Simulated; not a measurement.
# What PBE and HSE06 cost for Mo23Te49

The system is a supercell of composition Mo23Te49 with a charge of +1 per cell. A run at the HSE06 level (72 atoms, 1×1×1 shifted k mesh) took 3.6 min, on one NVIDIA H100 GPU and 4 threads of an AMD EPYC 7R13 (Zen 3), building on an earlier run. Every run below took under five minutes.

Cell: 72 atoms, edges of 12.031, 12.031 and 13.773 Å, angles of 90°, 90° and 120°, 23.98 Å³ per atom. Single points with forces, run with an electronic-structure code. Settings: spin-polarised; total moment held. Each run used one NVIDIA H100 GPU and 4 threads of an AMD EPYC 7R13 (Zen 3).

| Method | Basis | k mesh | Gap (eV) | Largest force (eV/Å) | Net moment (μB) | Wall time | Notes |
| --- | --- | --- | --- | --- | --- | --- | --- |
| PBE | PAW (an earlier set), 420 eV | 2×2×2 shifted | 0.04 | 0.329 | 1.00 | 55 s | started from an earlier run; also populations, field gradients and analysis of states |
| r²SCAN | PAW (an earlier set), 500 eV | 2×2×2 shifted | 0.19 | 0.347 | 1.00 | 44 s |  |
| HSE06 | PAW (an earlier set), 420 eV | 1×1×1 shifted | – | 0.572 | – | 3.6 min | started from an earlier run; also populations, field gradients and analysis of states |

No ratio to PBE is drawn for r²SCAN or HSE06, since the runs differ in settings. At one k point in this cell, the results of HSE06 may be off.

Times are wall-clock times, each measured once on a shared host, where other jobs can slow it. Other jobs may have used the GPU too. The times of the program are those of a development build of December 2026. With spin, its times can include a search for a lower state. Gaps lie between the cell's highest filled and lowest empty level on the k mesh. The results hold for the settings shown, and need not be converged.
